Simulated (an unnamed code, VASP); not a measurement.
# What r²SCAN cost for Na2PdH4

The system is a crystal of composition Na2PdH4. A relaxation of cell and atoms at the r²SCAN+rVV10 level (7 atoms, 8×8×8 k mesh) finished in 2.2 min in the unnamed code, on 4 threads of an Intel Xeon Platinum 8259CL (Cascade Lake).

Starting cell: 7 atoms, space group Amm2, edges of 3.314, 8.184 and 8.184 Å, angles of 21.5°, 90° and 90°, 11.63 Å³ per atom. Relaxation of cell and atoms, run with the unnamed code. Further output: fields on a grid. Settings: plane waves to 500 eV with PAW; an 8×8×8 k mesh; no spin polarisation. r²SCAN+rVV10 took 2.2 min on 4 threads of an Intel Xeon Platinum 8259CL (Cascade Lake). Result: relaxed volume 11.40 Å³/atom, no gap.

The cell is the same as at the start above. Single point with forces and stress, run with VASP 6.6.1. Settings: plane waves to 500 eV with PAW (H, Na_pv, Pd); a 6×6×6 k mesh; no spin polarisation; PBEsol. Result: no gap, pressure 0.0 GPa, largest force 0.009 eV/Å.

The r²SCAN+rVV10 run was launched with `dft run input.yaml --threads 4 --pin off --max-ram 4608MiB --backend cpu --events-out ev --progress --plain --runs-dir out`.

Each time is the wall time of a single run on a host shared with other jobs, which makes it rough. The times of the unnamed code are those of a development build of December 2026. The results hold for the settings shown, and need not be converged.
